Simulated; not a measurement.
# What r²SCAN and CCSD(T) cost for C5H9BSi

C5H9BSi (SMILES BC1=CC([SiH3])C=C1) has 16 atoms, and is taken here as neutral and with spin multiplicity 1. A run at the CCSD(T)/def2-SVP level (147 basis functions) finished in 2.2 min, on 2 threads of an AMD EPYC (Zen 3). Every run below took under five minutes.

Neighbour distances include: Si–C 1.94 Å, C–C 1.37 to 1.49 Å, B–C 1.53 Å, Si–H 1.50 Å. Single points, computed with an electronic-structure code. Hardware for each run: 2 threads of an AMD EPYC (Zen 3).
- MP2 (def2-TZVPP, 354 functions; 11 frozen orbitals): 74 s; energy −509.26374 hartree, correlation energy −1.03154 hartree
- CCSD(T) (def2-SVP, 147 functions; 11 frozen orbitals): 2.2 min; energy −508.84806 hartree, correlation energy −0.95365 hartree

No cost ratio is given, since the runs differ in settings.

Another geometry was used too. Neighbour distances include: Si–C 1.93 Å, C–C 1.34 to 1.48 Å, B–C 1.53 Å, Si–H 1.46 Å. Single point, computed with an electronic-structure code. Settings: def2-SVP (147 functions); no search from other starts. r²SCAN-D4 took 8.7 s on 2 threads of an AMD EPYC (Zen 3). Result: energy −509.81723 hartree, HOMO–LUMO gap 3.42 eV.

The CCSD(T)/def2-SVP run was launched with `dft run input.yaml --threads 2 --pin off --max-ram 5220MiB --events-out events.jsonl --progress --plain --runs-dir runs`.

Times are wall-clock times, each measured once on a shared host, where other jobs can slow it. The times of the program are those of a development build of December 2026. Unless noted, its times include a search for a lower state from other starts. The results hold for the settings shown, and need not be converged.
